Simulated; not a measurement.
# What r²SCAN and PBE0 cost for CH5AlSSi

CH5AlSSi has 9 atoms, and is taken here as neutral and with spin multiplicity 3, which need not be its ground state. A run at the PBE0/def2-TZVPD level (214 basis functions) finished in 94 s, on 2 threads of an Intel Xeon at 2.5 GHz (Skylake/Cascade Lake).

Neighbour distances include: Si–S 2.19 Å, Al–S 2.20 Å, Al–Si 2.71 Å, Si–C 1.89 Å. Single point, computed with an electronic-structure code. Settings: def2-TZVPD (214 functions); unrestricted. PBE0 took 94 s on 2 threads of an Intel Xeon at 2.5 GHz (Skylake/Cascade Lake). Result: energy −970.74976 hartree.

Another geometry was used too. Neighbour distances include: Si–S 2.19 Å, Al–S 2.21 Å, Al–Si 2.75 Å, Si–C 1.93 Å. Single point, run with an electronic-structure code. Settings: def2-SVP (93 functions); unrestricted; no search from other starts. r²SCAN-D4 took 13 s on 2 threads of an Intel Xeon at 2.5 GHz (Skylake/Cascade Lake). Result: energy −970.70584 hartree.

The PBE0/def2-TZVPD run was launched with `dft run input.yaml --threads 2 --pin off --max-ram 4350MiB --events-out events.jsonl --progress --plain --runs-dir runs`.

Times are wall-clock times, each measured once on a shared host, where other jobs can slow it. The times of the program are those of a development build of December 2026. Unless noted, its times include a search for a lower state from other starts. Results belong to these settings; their convergence is not shown here.
